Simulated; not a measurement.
# What HF and r²SCAN cost for C4H6ClF

C4H6ClF (SMILES CC=C(Cl)CF) has 12 atoms, and is taken here as neutral and with spin multiplicity 1. A run at the r²SCAN-D4/def2-SVP level (118 basis functions) needed 1.1 s, on 2 threads of an Intel Xeon 6975P-C (Granite Rapids). Every run below took under ten seconds.

Neighbour distances: C–Cl 1.74 Å, C–F 1.38 Å, C–C 1.33 to 1.50 Å, C–H 1.08 to 1.10 Å. Single points, run with an electronic-structure code. Each one ran with 2 threads of an Intel Xeon 6975P-C (Granite Rapids).

| Method | Basis | Energy (hartree) | Wall time | Notes |
| --- | --- | --- | --- | --- |
| r²SCAN-D4 | def2-SVP (118 functions) | −715.54380 | 1.1 s | no search from other starts |
| HF | STO-3G (40 functions) | −705.68907 | 0.14 s |  |

No cost ratio is given, since the runs differ in settings.

The r²SCAN-D4/def2-SVP run was launched with `dft run input.yaml --threads 2 --pin off --max-ram 4350MiB --events-out events.jsonl --progress --plain --runs-dir runs`.

Each time is the wall time of a single run on a host shared with other jobs, which makes it rough. The times of the program are those of a development build of December 2026. Unless noted, its times include a search for a lower state from other starts. The results hold for the settings shown, and need not be converged.
